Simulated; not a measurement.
How long does r²SCAN take for CMgSi?

CMgSi (SMILES [C+]#[Si][Mg]) has 3 atoms, and is taken here with a charge of +1 and with spin multiplicity 2. A run at the r²SCAN-D4/def2-SVP level (50 basis functions) took 9.6 s, on 2 threads of an Arm Neoverse V1. Every run below took under ten seconds.

Neighbour distances: Mg–Si 2.60 Å, Si–C 1.73 Å. Single points, run with an electronic-structure code. Settings: unrestricted. Each run used 2 threads of an Arm Neoverse V1.

Method     Basis                    Energy (hartree)  Wall time  Notes
r²SCAN-D4  def2-SVP (50 functions)  −526.90951        9.6 s      no search from other starts
HF         STO-3G (23 functions)    −519.79721        0.64 s

No ratio is drawn from the two times, since the runs differ in settings. ⟨S²⟩ of the unrestricted determinant reaches 2.41, against 0.75 for a pure spin state.

The r²SCAN-D4/def2-SVP run was launched with:
    dft run input.yaml --threads 2 --pin off --max-ram 4350MiB --events-out events.jsonl --progress --plain --runs-dir runs

Each time is the wall time of a single run on a shared host, where other jobs can slow it. The times of the program are those of a development build of December 2026. Unless noted, its times include a search for a lower state from other starts. The results hold for the settings shown, and need not be converged.
